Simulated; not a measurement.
C8H20NbO4: results and run times by method

C8H20NbO4 has 33 atoms, and is taken here with a charge of −1 and with spin multiplicity 1. A run at the PBE0-D4/def2-TZVP level (532 basis functions) took 11 s, on one NVIDIA H100 GPU and 2 threads of an AMD EPYC 7R13 (Zen 3). Every run below took under a minute.

Neighbour distances: Nb–O 1.90 to 1.91 Å, C–O 1.40 Å, C–C 1.52 Å, C–H 1.10 to 1.11 Å. Single points, run with an electronic-structure code. Settings: def2-TZVP (532 functions); no search from other starts; density fitting; core potential. Each run used one NVIDIA H100 GPU and 2 threads of an AMD EPYC 7R13 (Zen 3).

Method   Energy (hartree)  HOMO–LUMO gap (eV)  Wall time  Notes
PBE-D4   −674.47227        1.15                11 s       started from an earlier run
B97M-V   −675.10559        1.28                7.0 s      started from an earlier run
PBE0-D4  −674.46993        2.55                11 s

No ratio to PBE-D4 is drawn for B97M-V or PBE0-D4, because of different settings or a start from an earlier run. The highest filled level lies above zero in at least one run, where the extra charge is then held only by the finite basis.

The PBE0-D4 run was launched with:
    dft run in.yaml --threads 2 --pin off --events-out ev --progress --plain --max-ram 32768MiB --backend cuda --devices 0, --max-vram 18GiB

Each time is the wall time of a single run on a shared host, where other jobs can slow it. Other jobs may have used the GPU too. The program was a development build of December 2026, and later builds may differ in speed. Results belong to these settings; their convergence is not shown here.
